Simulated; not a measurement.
# C11H20N4 at 2 levels of theory: results, times and hardware

C11H20N4 (SMILES CCCC[N+]1(C)CCCC1.N#C[N-]C#N) has 35 atoms, and is taken here as neutral and with spin multiplicity 3, which need not be its ground state. A run at the PBE0-D4/def2-TZVP level (585 basis functions) needed 14 s, on one NVIDIA H100 GPU and 2 threads of an AMD EPYC 7R13 (Zen 3).

Neighbour distances: C–N 1.19 to 1.54 Å, C–C 1.52 to 1.54 Å, C–H 1.10 to 1.11 Å. No bond of normal length joins C9H20N and C2N3, which come within 2.18 Å. Single points, computed with an electronic-structure code. Settings: def2-TZVP (585 functions); unrestricted; no search from other starts; density fitting. Hardware for each run: one NVIDIA H100 GPU and 2 threads of an AMD EPYC 7R13 (Zen 3).
- PBE-D4 (started from an earlier run): 7.5 s; energy −649.40609 hartree
- PBE0-D4: 14 s; energy −649.44305 hartree

No cost ratio is given, since the runs differ in settings.

The PBE0-D4 run was launched with `dft run in.yaml --threads 2 --pin off --events-out ev --progress --plain --max-ram 22528MiB --backend cuda --devices 0, --max-vram 18GiB`.

Each time is the wall time of a single run on a host shared with other jobs, which makes it rough. Other jobs may have used the GPU too. The program was a development build of December 2026, and later builds may differ in speed. Results belong to these settings; their convergence is not shown here.
